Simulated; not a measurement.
# Timings for Ga15GeP16: PBE, HSE06 and more

The system is a supercell of composition Ga15GeP16 with a charge of +1 per cell. A run at the HSE06 level (32 atoms, 1×1×1 shifted k mesh) took 25 s, on 8 threads of an Intel Xeon 6975P-C (Granite Rapids), building on an earlier run.

Cell: 32 atoms, edges of 9.442 Å, angles of 109.5°, 20.25 Å³ per atom. Single points with forces, computed with an electronic-structure code. Settings: a 1×1×1 shifted k mesh; no spin polarisation. Each run used 8 threads of an Intel Xeon 6975P-C (Granite Rapids).

| Method | Basis | Gap (eV) | Largest force (eV/Å) | Wall time | Notes |
| --- | --- | --- | --- | --- | --- |
| LDA | PAW (an earlier set), 420 eV | 2.01 | 0.043 | 2.5 s |  |
| PBE | PAW (an earlier set), 550 eV | 2.15 | 0.019 | 3.2 s |  |
| r²SCAN | PAW (an earlier set), 500 eV | 2.48 | 0.031 | 5.0 s |  |
| HSE06 | PAW (an earlier set), 420 eV | – | 0.092 | 25 s | started from an earlier run; also populations and analysis of states |

No ratio to PBE is drawn for r²SCAN or HSE06, since the runs differ in settings. At one k point in this cell, the results of HSE06 may be off.

The HSE06 run was launched with `dft run input.yaml --threads 8 --pin off --max-ram 19783MiB --backend cpu --events-out ev --progress --plain --runs-dir out`.

Times are wall-clock times, each measured once on a shared host, where other jobs can slow it. The program was a development build of December 2026, and later builds may differ in speed. Gaps lie between the cell's highest filled and lowest empty level on the k mesh. The 1×1×1 mesh is coarse, and a denser one would cost more. Results belong to these settings; their convergence is not shown here.
